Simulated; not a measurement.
Sc3AlC2: results and run times by method

The system is a crystal of composition Sc3AlC2. A relaxation of cell and atoms at the r²SCAN level (12 atoms, 6×6×1 k mesh) finished in 54 s, on 2 threads of a virtual AMD Turin (Zen 5). Every run below took under a minute.

Starting cell: 12 atoms, space group P6_3/mmc, edges of 3.150, 3.150 and 19.125 Å, angles of 90°, 90° and 120°, 13.70 Å³ per atom. Relaxation of cell and atoms, computed with an electronic-structure code. Settings: plane waves to 500 eV with PAW; a 6×6×1 k mesh; no spin polarisation. r²SCAN took 54 s on 2 threads of a virtual AMD Turin (Zen 5). Result: relaxed volume 16.49 Å³/atom, no gap.

Starting cell: 12 atoms, space group P6_3/mmc, edges of 3.131, 3.131 and 18.993 Å, angles of 90°, 90° and 120°, 13.44 Å³ per atom. Relaxation of cell and atoms, run with an electronic-structure code. Settings: plane waves to 420 eV with PAW; a 6×6×1 k mesh; no spin polarisation. PBEsol took 52 s on 2 threads of an Intel Xeon at 2.5 GHz (Skylake/Cascade Lake). Result: relaxed volume 15.91 Å³/atom, no gap.

The r²SCAN run was launched with:
    dft run input.yaml --threads 2 --pin off --max-ram 5120MiB --backend cpu --events-out ev --progress --plain --runs-dir out

Times are wall-clock times, each measured once on a host shared with other jobs, which makes it rough. The program was a development build of December 2026, and later builds may differ in speed. Results belong to these settings; their convergence is not shown here.
